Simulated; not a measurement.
# Timings for Fe3Al: PBE, HSE06 and more

The system is a crystal of composition Fe3Al. A run at the HSE06 level (4 atoms, 4×4×4 k mesh) needed 2.6 min, on 1 thread of an Intel Xeon at 2.3 GHz. Every run below took under five minutes.

Cell: 4 atoms, space group Pm-3m, edges of 3.639 Å, angles of 90°, 12.05 Å³ per atom. Single points with forces, stress and populations, computed with an electronic-structure code. Settings: spin-polarised.

| Method | Basis | k mesh | Gap (eV) | Pressure (GPa) | Net moment (μB) | Wall time | Hardware | Notes |
| --- | --- | --- | --- | --- | --- | --- | --- | --- |
| PBE | PAW, 420 eV | 12×12×12 | none | 1.6 | 6.88 | 2.0 min | 1 thread, Arm Neoverse V2 | also analysis of states |
| r²SCAN | PAW, 500 eV | 12×12×12 | none | 0.5 | 7.19 | 66 s | 1 thread, Arm Neoverse V2 |  |
| HSE06 | PAW, 420 eV | 4×4×4 | none | 8.8 | 7.98 | 2.6 min | 1 thread, Intel Xeon at 2.3 GHz | also field gradients |

No ratio to PBE is drawn for r²SCAN or HSE06, since the runs differ in hardware or settings. A busy host probably lengthened the run of HSE06.

The starting cell is the same as above. Relaxations of cell and atoms, computed with an electronic-structure code. Further output: populations. Settings: a 12×12×12 k mesh; spin-polarised.

| Method | Basis | Relaxed volume (Å³/atom) | Gap (eV) | Net moment (μB) | Wall time | Hardware | Notes |
| --- | --- | --- | --- | --- | --- | --- | --- |
| PBE | PAW, 420 eV | 12.16 | none | 6.89 | 2.3 min | 1 thread, Intel Xeon at 2.7 GHz | also fields on a grid |
| r²SCAN | PAW, 500 eV | 12.08 | none | 7.20 | 3.8 min | 1 thread, Arm Neoverse V1 |  |

No cost ratio is given, since the runs differ in hardware and settings.

The HSE06 run was launched with `dft run input.yaml --threads 1 --pin off --max-ram 2560MiB --backend cpu --events-out ev --progress --plain --runs-dir out`.

Each time is the wall time of a single run on a host shared with other jobs, which makes it rough. The times of the program are those of a development build of December 2026. With spin, its times can include a search for a lower state. Some runs may not have reached the lowest state. Results belong to these settings; their convergence is not shown here.
